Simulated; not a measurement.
# Ca3AsBr3: results and run times by method

The system is a crystal of composition Ca3AsBr3. A relaxation of cell and atoms at the r²SCAN+rVV10 level (7 atoms, 4×4×4 k mesh) needed 86 s, on 4 threads of an Arm Neoverse V1. Every run below took under ten minutes.

Starting cell: 7 atoms, space group I4mm, edges of 7.348, 7.348 and 5.810 Å, angles of 113.3°, 113.3° and 46.6°, 29.38 Å³ per atom. Relaxation of cell and atoms, run with an electronic-structure code. Settings: plane waves to 500 eV with PAW; a 4×4×4 k mesh; no spin polarisation. r²SCAN+rVV10 took 86 s on 4 threads of an Arm Neoverse V1. Result: relaxed volume 29.83 Å³/atom, gap 1.74 eV.

Starting cell: 7 atoms, space group Cm, edges of 7.282, 7.282 and 7.285 Å, angles of 98.4°, 98.4° and 33.1°, 29.83 Å³ per atom. Relaxation of cell and atoms, run with an electronic-structure code. Settings: plane waves to 420 eV with PAW; a 6×6×4 k mesh; no spin polarisation. PBEsol took 5.6 min on 4 threads of an Arm Neoverse V1. Result: relaxed volume 29.38 Å³/atom, gap 1.36 eV.

The r²SCAN+rVV10 run was launched with `dft run input.yaml --threads 4 --pin off --max-ram 4608MiB --backend cpu --events-out ev --progress --plain --runs-dir out`.

Each time is the wall time of a single run on a shared host, where other jobs can slow it. The times of the program are those of a development build of December 2026. Gaps are read on the k mesh, which can miss the band edges. Results belong to these settings; their convergence is not shown here.
